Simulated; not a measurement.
How long does r²SCAN take for ZrOF?

The system is a crystal of composition ZrOF. A run at the r²SCAN level (3 atoms, 12×12×8 k mesh) needed 11 s, on 1 thread of an Arm Neoverse V2.

Cell: 3 atoms, space group P4/mmm, edges of 3.096, 3.096 and 4.252 Å, angles of 90°, 13.58 Å³ per atom. Single points with forces and stress, run with an electronic-structure code. Settings: a 12×12×8 k mesh; no spin polarisation. Hardware for each run: 1 thread of an Arm Neoverse V2.

Method  Basis        Gap (eV)  Pressure (GPa)  Wall time  Notes
PBE     PAW, 420 eV  none      0.0             28 s       also bands on a path, DOS, Bader charges, populations and fields on a grid
r²SCAN  PAW, 500 eV  none      −2.8            11 s

No cost ratio is given, since the runs differ in settings.

The r²SCAN run was launched with:
    dft run input.yaml --threads 1 --pin off --max-ram 2560MiB --backend cpu --events-out ev --progress --plain --runs-dir out

Times are wall-clock times, each measured once on a host shared with other jobs, which makes it rough. The program was a development build of December 2026, and later builds may differ in speed. The results hold for the settings shown, and need not be converged.
